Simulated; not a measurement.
# What HF and PBE0 cost for BPH3ClF2

BPH3ClF2 has 8 atoms, and is taken here as neutral and with spin multiplicity 1. A geometry optimisation at the PBE0-D4/def2-SVP level (93 basis functions) finished in 21 s, on 2 threads of an AMD EPYC 7R43 (Zen 3). Every run below took under a minute.

Neighbour distances at the start include: B–Cl 1.75 Å, B–P 1.92 Å, B–F 1.32 Å, P–H 1.42 Å. No bond of normal length joins BPH2ClF and HF, which come within 2.52 Å. Geometry optimisation, run with an electronic-structure code. Settings: def2-SVP (93 functions). PBE0-D4 took 21 s on 2 threads of an AMD EPYC 7R43 (Zen 3). Result: energy −1027.06332 hartree, dipole 2.70 D.

Neighbour distances at the start include: B–Cl 1.77 Å, B–P 1.92 Å, B–F 1.30 Å, P–H 1.41 Å. No bond of normal length joins BPH2ClF and HF, which come within 2.53 Å. Geometry optimisation, computed with an electronic-structure code. Settings: def2-SVP (93 functions). HF took 51 s on 1 thread of an Arm Neoverse N1. Result: energy −1025.21535 hartree, dipole 2.77 D.

The PBE0-D4 run was launched with `dft run input.yaml --threads 2 --pin off --max-ram 3072MiB --backend cpu --events-out ev --progress --plain --runs-dir out`.

Times are wall-clock times, each measured once on a host shared with other jobs, which makes it rough. The times of the program are those of a development build of December 2026. Unless noted, its times include a search for a lower state from other starts. Results belong to these settings; their convergence is not shown here.
